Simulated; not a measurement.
# CH9N2Si: results and run times by method

CH9N2Si (SMILES C[SiH](N)[NH3+]) has 13 atoms, and is taken here with a charge of +1 and with spin multiplicity 3, which need not be its ground state. A run at the PBE0/def2-TZVPD level (235 basis functions) took 16 s, on 2 threads of an Intel Xeon Platinum 8488C (Sapphire Rapids). Every run below took under a minute.

Neighbour distances include: Si–N 1.70 to 1.99 Å, Si–C 1.86 Å, Si–H 1.48 Å, N–H 1.02 to 1.04 Å. Single point, run with an electronic-structure code. Settings: def2-TZVPD (235 functions); unrestricted. PBE0 took 16 s on 2 threads of an Intel Xeon Platinum 8488C (Sapphire Rapids). Result: energy −441.88759 hartree.

Another geometry was used too. Neighbour distances include: Si–N 1.70 to 1.96 Å, Si–C 1.88 Å, Si–H 1.45 Å, N–H 1.01 to 1.02 Å. Single point, computed with an electronic-structure code. Settings: def2-SVP (105 functions); unrestricted; no search from other starts. r²SCAN-D4 took 2.8 s on 2 threads of an Intel Xeon Platinum 8488C (Sapphire Rapids). Result: energy −441.78661 hartree.

The PBE0/def2-TZVPD run was launched with `dft run input.yaml --threads 2 --pin off --max-ram 4350MiB --events-out events.jsonl --progress --plain --runs-dir runs`.

Each time is the wall time of a single run on a host shared with other jobs, which makes it rough. The program was a development build of December 2026, and later builds may differ in speed. Unless noted, its times include a search for a lower state from other starts. Results belong to these settings; their convergence is not shown here.
